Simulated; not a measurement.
What HF and r²SCAN cost for C4H6N2S2

C4H6N2S2 (SMILES CSCc1cnsn1) has 14 atoms, and is taken here as neutral and with spin multiplicity 1. A run at the r²SCAN-D4/def2-SVP level (150 basis functions) finished in 2.0 s, on 4 threads of an Intel Xeon Platinum 8175M (Skylake).

Neighbour distances include: N–S 1.62 Å, C–S 1.81 to 1.84 Å, C–N 1.31 to 1.32 Å, C–C 1.42 to 1.48 Å. Single points, computed with an electronic-structure code. Hardware for each run: 4 threads of an Intel Xeon Platinum 8175M (Skylake).

Method     Basis                     Energy (hartree)  Wall time  Notes
r²SCAN-D4  def2-SVP (150 functions)  −1061.25395       2.0 s      no search from other starts
HF         STO-3G (54 functions)     −1046.92339       0.34 s

No ratio is drawn from the two times, since the runs differ in settings.

The r²SCAN-D4/def2-SVP run was launched with:
    dft run input.yaml --threads 4 --pin off --max-ram 7830MiB --events-out events.jsonl --progress --plain --runs-dir runs

Each time is the wall time of a single run on a host shared with other jobs, which makes it rough. The times of the program are those of a development build of December 2026. Unless noted, its times include a search for a lower state from other starts. The results hold for the settings shown, and need not be converged.
